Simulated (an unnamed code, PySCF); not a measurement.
# How long does PBE0 take for C4H7N3S?

C4H7N3S (SMILES CSc1cnn(C)n1) has 15 atoms, and is taken here as neutral and with spin multiplicity 1. An NMR calculation at the PBE0/pcSseg-1 level (178 basis functions) finished in 23 s in PySCF, on 1 thread of an Arm Neoverse V1.

Neighbour distances include: C–S 1.74 to 1.81 Å, N–N 1.31 to 1.32 Å, C–N 1.32 to 1.43 Å, C–C 1.41 Å. NMR calculations with field gradients, computed with PySCF 2.14.0 (with in-house routines). Settings: density fitting.

| Method | Basis | Mean C shielding (ppm) | Mean H shielding (ppm) | HOMO–LUMO gap (eV) | Wall time | Hardware | Notes |
| --- | --- | --- | --- | --- | --- | --- | --- |
| revPBE | cc-pVDZ (151 functions) | 114.0 | 28.03 | 4.20 | 43 s | 1 thread, Intel Xeon Platinum 8488C (Sapphire Rapids) | also a triplet excitation and fields on a grid |
| PBE0 | pcSseg-1 (178 functions) | 100.2 | 27.78 | 6.16 | 23 s | 1 thread, Arm Neoverse V1 |  |

No cost ratio is given, since the runs differ in hardware and settings.

Another geometry was used too. Neighbour distances include: C–S 1.74 to 1.82 Å, N–N 1.31 to 1.32 Å, C–N 1.32 to 1.43 Å, C–C 1.41 Å. Single point, computed with the unnamed code. Settings: def2-SVP (151 functions); no search from other starts. r²SCAN-D4 result: energy −718.48506 hartree.

The r²SCAN-D4/def2-SVP run was launched with `dft run input.yaml --threads 4 --pin off --max-ram 7830MiB --events-out events.jsonl --progress --plain --runs-dir runs`.

Each time is the wall time of a single run on a shared host, where other jobs can slow it. The results hold for the settings shown, and need not be converged.
